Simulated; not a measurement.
# CaIrO3: results and run times by method

The system is a crystal of composition CaIrO3. A run at the r²SCAN level (5 atoms, 8×8×8 k mesh) finished in 2.5 min, on 1 thread of an Arm Neoverse V1.

Starting cell: 5 atoms, space group P4mm, edges of 3.744, 3.744 and 3.807 Å, angles of 90°, 10.67 Å³ per atom. Relaxation of cell and atoms, run with an electronic-structure code. Further output: populations. Settings: plane waves to 420 eV with PAW; a 3×3×3 k mesh; spin-polarised. PBE took 29 s on 1 thread of an Arm Neoverse V1. Result: relaxed volume 12.81 Å³/atom, no gap, net moment 1.59 μB.

Another cell: 5 atoms, space group P4mm, edges of 3.969, 3.969 and 3.977 Å, angles of 90°, 12.53 Å³ per atom. Single point with forces, stress and populations, run with an electronic-structure code. Settings: plane waves to 500 eV with PAW; an 8×8×8 k mesh; spin-polarised. r²SCAN took 2.5 min on 1 thread of an Arm Neoverse V1. Result: no gap, pressure −4.1 GPa, largest force 0.201 eV/Å, net moment 0.94 μB.

The r²SCAN run was launched with `dft run input.yaml --threads 1 --pin off --max-ram 2560MiB --backend cpu --events-out ev --progress --plain --runs-dir out`.

Each time is the wall time of a single run on a host shared with other jobs, which makes it rough. The program was a development build of December 2026, and later builds may differ in speed. With spin, its times can include a search for a lower state. The 3×3×3 mesh is coarse, and a denser one would cost more. Some runs may not have reached the lowest state. The results hold for the settings shown, and need not be converged.
